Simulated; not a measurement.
# How long does r²SCAN take for C4H7BrO?

C4H7BrO (SMILES CC(=CBr)CO) has 13 atoms, and is taken here as neutral and with spin multiplicity 1. A run at the r²SCAN-D4/def2-SVP level (137 basis functions) took 1.9 s, on 4 threads of an Arm Neoverse V1. Every run below took under ten seconds.

Neighbour distances include: C–Br 1.90 Å, C–O 1.41 Å, C–C 1.32 to 1.51 Å, O–H 0.96 Å. Single points, run with an electronic-structure code. Each run used 4 threads of an Arm Neoverse V1.
- r²SCAN-D4 (def2-SVP, 137 functions; no search from other starts): 1.9 s; energy −2805.36319 hartree
- HF (STO-3G, 50 functions): 0.20 s; energy −2772.16371 hartree

No ratio is drawn from the two times, since the runs differ in settings.

The r²SCAN-D4/def2-SVP run was launched with `dft run input.yaml --threads 4 --pin off --max-ram 7830MiB --events-out events.jsonl --progress --plain --runs-dir runs`.

Times are wall-clock times, each measured once on a host shared with other jobs, which makes it rough. The times of the program are those of a development build of December 2026. Unless noted, its times include a search for a lower state from other starts. Results belong to these settings; their convergence is not shown here.
